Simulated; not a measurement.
CH6ClNSSi at 11 levels of theory: results, times and hardware

CH6ClNSSi (SMILES CS[SiH](N)Cl) has 11 atoms, and is taken here as neutral and with spin multiplicity 1. A run at the CCSD(T)/def2-TZVPP level (272 basis functions) finished in 2.7 min, on 4 threads of an Arm Neoverse V2. Every run below took under five minutes.

Neighbour distances include: Si–Cl 2.06 Å, Si–S 2.11 Å, C–S 1.82 Å, Si–N 1.70 Å. Single points, computed with an electronic-structure code. Each run used 4 threads of an Arm Neoverse V2.

Method      Basis                       Energy (hartree)  Correlation energy (hartree)  HOMO–LUMO gap (eV)  Dipole (D)  Wall time  Notes
LDA         def2-TZVPP (272 functions)  −1239.69044       –                             5.13                –           1.3 s
revPBE-D4   def2-TZVPP (272 functions)  −1244.32779       –                             5.27                –           2.0 s
B97M-V      def2-TZVPP (272 functions)  −1244.24876       –                             5.84                –           9.0 s
r²SCAN-D4   def2-TZVPP (272 functions)  −1244.41456       –                             5.82                2.53        4.8 s      also forces
HSE06-D4    def2-TZVPP (272 functions)  −1244.00652       –                             6.60                –           3.7 s
PBE0-D4     def2-TZVPP (272 functions)  −1244.03420       –                             7.38                –           3.3 s
r²SCAN0-D4  def2-TZVPP (272 functions)  −1244.39480       –                             7.77                –           5.5 s
B2PLYP      def2-TZVPP (272 functions)  −1244.08928       –                             –                   –           5.5 s      17 frozen orbitals
MP2         def2-QZVPP (504 functions)  −1242.96020       −0.95012                      –                   –           21 s       17 frozen orbitals
RPA@PBE     def2-TZVPP (272 functions)  −1243.37610       −1.46493                      –                   –           4.8 s      17 frozen orbitals
CCSD(T)     def2-TZVPP (272 functions)  −1242.94727       −0.97512                      –                   –           2.7 min    17 frozen orbitals

With matching settings and hardware, B2PLYP/def2-TZVPP took about 4.2 times as long as LDA/def2-TZVPP, RPA@PBE/def2-TZVPP about 3.7 times and CCSD(T)/def2-TZVPP about 130 times. No ratio to LDA/def2-TZVPP is drawn for r²SCAN-D4/def2-TZVPP or MP2/def2-QZVPP, since the runs differ in settings.

The CCSD(T)/def2-TZVPP run was launched with:
    dft run in.yaml --threads 4 --pin off --events-out ev --progress --plain --max-ram 10444MiB

Times are wall-clock times, each measured once on a shared host, where other jobs can slow it. The times of the program are those of a development build of December 2026. Unless noted, its times include a search for a lower state from other starts. The results hold for the settings shown, and need not be converged.
